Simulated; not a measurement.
# SiAsH3 at 12 levels of theory: results, times and hardware

SiAsH3 has 5 atoms, and is taken here as neutral and with spin multiplicity 5, which need not be its ground state. A run at the CCSDT(Q)/cc-pVDZ level (60 basis functions) finished in 56 s, on 1 thread of an Arm Neoverse V2. Every run below took under a minute.

Neighbour distances: Si–As 2.36 Å, As–H 1.53 Å, Si–H 1.49 Å. Single points, computed with an electronic-structure code. Settings: unrestricted. Each one ran with 1 thread of an Arm Neoverse V2.

| Method | Basis | Energy (hartree) | Correlation energy (hartree) | Wall time | Notes |
| --- | --- | --- | --- | --- | --- |
| BLYP | cc-pVDZ (60 functions) | −2526.88401 | – | 8.5 s |  |
| PBE | cc-pVDZ (60 functions) | −2526.36180 | – | 8.5 s |  |
| r²SCAN | cc-pVDZ (60 functions) | −2526.81553 | – | 8.5 s |  |
| HF | cc-pVDZ (60 functions) | −2524.59554 | – | 2.7 s |  |
| B3LYP | cc-pVDZ (60 functions) | −2526.90918 | – | 5.5 s |  |
| PBE0 | cc-pVDZ (60 functions) | −2526.45720 | – | 3.6 s |  |
| ωB97M-V | cc-pVDZ (60 functions) | −2526.68359 | – | 16 s |  |
| B2PLYP | cc-pVDZ (60 functions) | −2526.28865 | – | 4.3 s | 19 frozen orbitals |
| MP2 | STO-3G (30 functions) | −2496.33649 | −0.03950 | 0.33 s | 19 frozen orbitals |
| RPA@PBE | cc-pVDZ (60 functions) | −2524.91648 | −0.35246 | 12 s | 19 frozen orbitals |
| CCSD(T) | cc-pVDZ (60 functions) | −2524.80569 | −0.21015 | 15 s | 19 frozen orbitals |
| CCSDT(Q) | cc-pVDZ (60 functions) | −2524.80738 | −0.21184 | 56 s | 19 frozen orbitals |

No ratio to PBE/cc-pVDZ is drawn for the higher levels, because of different settings or searches for a lower state. CCSDT(Q)/cc-pVDZ lies 1.69 millihartree below CCSD(T)/cc-pVDZ.

The CCSDT(Q)/cc-pVDZ run was launched with `dft run in.yaml --threads 1 --pin off --events-out ev --progress --plain --max-ram 2393MiB`.

Each time is the wall time of a single run on a host shared with other jobs, which makes it rough. The times of the program are those of a development build of December 2026. Unless noted, its times include a search for a lower state from other starts. Results belong to these settings; their convergence is not shown here.
